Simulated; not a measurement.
# The cost of calculations on MnAl47N48

The system is a supercell of composition MnAl47N48 with a charge of +3 per cell. A run at the HSE06 level (96 atoms, 1×1×1 shifted k mesh) needed 44 s, on one NVIDIA GB200 GPU and 8 threads of an Arm Neoverse V2. Every run below took under a minute.

Cell: 96 atoms, edges of 9.341, 10.787 and 9.967 Å, angles of 90°, 10.46 Å³ per atom. Single point with forces, populations and analysis of states, run with an electronic-structure code. Settings: plane waves to 420 eV with PAW; a 1×1×1 shifted k mesh; spin-polarised; symmetry off. HSE06 took 44 s on one NVIDIA GB200 GPU and 8 threads of an Arm Neoverse V2. Result: gap 0.24 eV, largest force 1.106 eV/Å, net moment 1.00 μB.

At one k point in this cell, the results of HSE06 may be off. The forces show that the atoms are well away from equilibrium.

Starting cell: 96 atoms, edges of 9.341, 10.787 and 9.967 Å, angles of 90°, 10.46 Å³ per atom. Its atoms' positions may differ from those above. Relaxation of the atoms, computed with an electronic-structure code. Further output: populations. Settings: plane waves to 420 eV with PAW; a 1×1×1 shifted k mesh; spin-polarised; symmetry off. PBEsol took 6.6 s on one NVIDIA GB200 GPU and 8 threads of an Arm Neoverse V2. Result: gap 0.04 eV, net moment 1.00 μB.

The HSE06 run was launched with `dft run in.yaml --threads 8 --pin off --max-ram 118750MiB --runs-dir r --events-out ev --progress --plain --backend cuda --devices 0, --max-vram 170GiB`.

Times are wall-clock times, each measured once on a shared host, where other jobs can slow it. Other jobs may have used the GPU too. The times of the program are those of a development build of December 2026. With spin, its times can include a search for a lower state. Gaps lie between the cell's highest filled and lowest empty level on the k mesh. Results belong to these settings; their convergence is not shown here.
